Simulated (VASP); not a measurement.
# How long does PBE0 take for KCo?

The system is a crystal of composition KCo. A run at the PBE0 level (2 atoms, 3×3×3 k mesh) finished in 1.9 min in VASP, with 1 MPI rank on an Intel Xeon 6975P-C (Granite Rapids). Every run below took under five minutes.

Cell: 2 atoms, space group Pm-3m, edges of 3.521 Å, angles of 90°, 21.82 Å³ per atom. Single points, run with VASP 6.6.1. Settings: no spin polarisation.

| Method | Basis | k mesh | Gap (eV) | Pressure (GPa) | Wall time | Hardware |
| --- | --- | --- | --- | --- | --- | --- |
| PBE | PAW (Co, K_sv), 600 eV | 10×10×10 | none | 4.5 | 19 s | 1 MPI rank, Intel Xeon Platinum 8488C (Sapphire Rapids) |
| PBE0 | PAW (Co, K_sv), 520 eV | 3×3×3 | 1.24 | 8.3 | 1.9 min | 1 MPI rank, Intel Xeon 6975P-C (Granite Rapids) |

No cost ratio is given, since the runs differ in hardware and settings. The time of PBE0 includes a first step with PBE, which took 3.6 s.

Each step of the PBE0 run was launched with `mpirun -np 1 vasp_std > vasp.out`.

Each time is the wall time of a single run on a shared host, where other jobs can slow it. Gaps are read on the k mesh, which can miss the band edges. Results belong to these settings; their convergence is not shown here.
